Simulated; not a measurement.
# How long does r²SCAN take for CH4S2Se?

CH4S2Se (SMILES SC[Se]S) has 8 atoms, and is taken here as neutral and with spin multiplicity 1. A run at the r²SCAN-D4/def2-SVP level (102 basis functions) took 2.1 s, on 2 threads of an Intel Xeon at 2.7 GHz. Every run below took under ten seconds.

Neighbour distances include: Se–S 2.16 Å, C–Se 2.00 Å, C–S 1.81 Å, S–H 1.33 to 1.34 Å. Single points, computed with an electronic-structure code. Each run used 2 threads of an Intel Xeon at 2.7 GHz.

| Method | Basis | Energy (hartree) | Wall time | Notes |
| --- | --- | --- | --- | --- |
| r²SCAN-D4 | def2-SVP (102 functions) | −3237.79464 | 2.1 s | no search from other starts |
| HF | STO-3G (45 functions) | −3199.63614 | 0.37 s |  |

No cost ratio is given, since the runs differ in settings.

The r²SCAN-D4/def2-SVP run was launched with `dft run input.yaml --threads 2 --pin off --max-ram 4350MiB --events-out events.jsonl --progress --plain --runs-dir runs`.

Times are wall-clock times, each measured once on a host shared with other jobs, which makes it rough. The program was a development build of December 2026, and later builds may differ in speed. Unless noted, its times include a search for a lower state from other starts. The results hold for the settings shown, and need not be converged.
